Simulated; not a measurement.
# The cost of calculations on C5H10O3

C5H10O3 (SMILES COCC(C)C(=O)O) has 18 atoms, and is taken here as neutral and with spin multiplicity 1. A run at the CCSD(T)/def2-SVP level (162 basis functions) finished in 86 s, on 4 threads of an Arm Neoverse V1. Every run below took under five minutes.

Neighbour distances: C–O 1.21 to 1.41 Å, C–C 1.52 to 1.54 Å, O–H 0.97 Å, C–H 1.10 to 1.11 Å. Single points, run with an electronic-structure code. Hardware for each run: 4 threads of an Arm Neoverse V1.

| Method | Basis | Energy (hartree) | Correlation energy (hartree) | Wall time | Notes |
| --- | --- | --- | --- | --- | --- |
| MP2 | def2-TZVPP (388 functions) | −421.48174 | −1.55046 | 14 s | 8 frozen orbitals |
| CCSD(T) | def2-SVP (162 functions) | −420.79180 | −1.34921 | 86 s | 8 frozen orbitals |

No cost ratio is given, since the runs differ in settings.

Another geometry was used too. Neighbour distances: C–O 1.20 to 1.41 Å, C–C 1.52 to 1.53 Å, O–H 0.97 Å, C–H 1.09 to 1.10 Å. Single point, computed with an electronic-structure code. Settings: def2-SVP (162 functions); no search from other starts. r²SCAN-D4 took 2.6 s on 4 threads of an Arm Neoverse V1. Result: energy −421.68461 hartree.

The CCSD(T)/def2-SVP run was launched with `dft run input.yaml --threads 4 --pin off --max-ram 7830MiB --events-out events.jsonl --progress --plain --runs-dir runs`.

Times are wall-clock times, each measured once on a shared host, where other jobs can slow it. The times of the program are those of a development build of December 2026. Unless noted, its times include a search for a lower state from other starts. Results belong to these settings; their convergence is not shown here.
